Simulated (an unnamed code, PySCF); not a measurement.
# The cost of calculations on C3H6F2Ge

C3H6F2Ge (SMILES C=[C]([GeH3])C(F)F) has 12 atoms, and is taken here as neutral and with spin multiplicity 1. An NMR calculation at the B3LYP/pcSseg-1 level (156 basis functions) finished in 17 s in PySCF, on 1 thread of an Arm Neoverse V1.

Neighbour distances include: Ge–C 1.96 Å, C–F 1.35 to 1.36 Å, C–C 1.34 to 1.50 Å, Ge–H 1.54 Å. NMR calculations, run with PySCF 2.14.0 (with in-house routines). Settings: pcSseg-1 (156 functions); density fitting. Each run used 1 thread of an Arm Neoverse V1.

| Method | Mean C shielding (ppm) | Mean H shielding (ppm) | HOMO–LUMO gap (eV) | Wall time |
| --- | --- | --- | --- | --- |
| BP86 | 41.2 | 26.03 | 5.38 | 23 s |
| PBE | 41.5 | 25.98 | 5.38 | 23 s |
| B3LYP | 40.0 | 26.25 | 7.12 | 17 s |
| PBE0 | 46.4 | 26.07 | 7.57 | 17 s |
| ωB97X-D | 46.3 | 26.21 | 11.26 | 22 s |

With matching settings and hardware, PBE0 took about 0.73 times as long as PBE. A ratio under one can come from fewer iterations or a quieter host.

Another geometry was used too. Neighbour distances include: Ge–C 1.96 Å, C–F 1.36 Å, C–C 1.32 to 1.49 Å, Ge–H 1.48 to 1.49 Å. Single point, run with the unnamed code. Settings: def2-SVP (132 functions); no search from other starts. r²SCAN-D4 result: energy −2393.91440 hartree.

The r²SCAN-D4/def2-SVP run was launched with `dft run input.yaml --threads 4 --pin off --max-ram 7830MiB --events-out events.jsonl --progress --plain --runs-dir runs`.

Times are wall-clock times, each measured once on a shared host, where other jobs can slow it. The unnamed code was a development build of December 2026. Results belong to these settings; their convergence is not shown here.
